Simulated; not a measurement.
# Timings for Li30Al2Br32: PBEsol and r²SCAN

The system is a supercell of composition Li30Al2Br32. A run at the r²SCAN level (64 atoms, 1×1×1 shifted k mesh) took 49 s, on 7 threads of an Arm Neoverse V2. Every run below took under a minute.

Starting cell: 64 atoms, edges of 10.823 Å, angles of 90°, 19.81 Å³ per atom. Relaxation of the atoms, computed with an electronic-structure code. Further output: populations. Settings: plane waves to 420 eV with PAW; a 1×1×1 shifted k mesh; no spin polarisation; symmetry off. PBEsol took 36 s on 7 threads of an Arm Neoverse V2. Result: gap 2.73 eV.

Cell: 64 atoms, edges of 10.823 Å, angles of 90°, 19.81 Å³ per atom. Its atoms' positions may differ from those above. Single point with forces, populations and analysis of states, run with an electronic-structure code. Settings: plane waves to 500 eV with PAW; a 1×1×1 shifted k mesh; no spin polarisation; symmetry off. r²SCAN took 49 s on 7 threads of an Arm Neoverse V2. Result: gap 3.19 eV, largest force 0.038 eV/Å.

The r²SCAN run was launched with `dft run in.yaml --threads 7 --pin off --max-ram 13300MiB --runs-dir r --events-out ev --progress --plain`.

Each time is the wall time of a single run on a shared host, where other jobs can slow it. The times of the program are those of a development build of December 2026. Gaps lie between the cell's highest filled and lowest empty level on the k mesh. The results hold for the settings shown, and need not be converged.
